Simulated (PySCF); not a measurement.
C3H5FO2 at 3 levels of theory: results, times and hardware

C3H5FO2 (SMILES COC(F)C=O) has 11 atoms, and is taken here as neutral and with spin multiplicity 1. An NMR calculation at the PBE0/def2-TZVP level (216 basis functions) needed 15 s in PySCF, on 1 thread of an Intel Xeon Platinum 8488C (Sapphire Rapids). Every run below took under a minute.

Neighbour distances: C–F 1.39 Å, C–O 1.19 to 1.42 Å, C–C 1.53 Å, C–H 1.09 to 1.10 Å. NMR calculations, run with PySCF 2.14.0 (with in-house routines). Settings: density fitting. Each run used 1 thread of an Intel Xeon Platinum 8488C (Sapphire Rapids).

Method     Basis                       Mean C shielding (ppm)  Mean H shielding (ppm)  HOMO–LUMO gap (eV)  Wall time  Notes
CAM-B3LYP  def2-TZVPP (256 functions)  61.9                    26.52                   9.31                28 s       also field gradients
PBE0       def2-TZVP (216 functions)   64.6                    26.68                   6.57                15 s
ωB97X-D    def2-SVPD (169 functions)   75.3                    26.61                   10.44               13 s       continuum solvent, chloroform; also field gradients

No ratio to CAM-B3LYP/def2-TZVPP is drawn for PBE0/def2-TZVP or ωB97X-D/def2-SVPD, since the runs differ in settings.

Each time is the wall time of a single run on a shared host, where other jobs can slow it. Results belong to these settings; their convergence is not shown here.
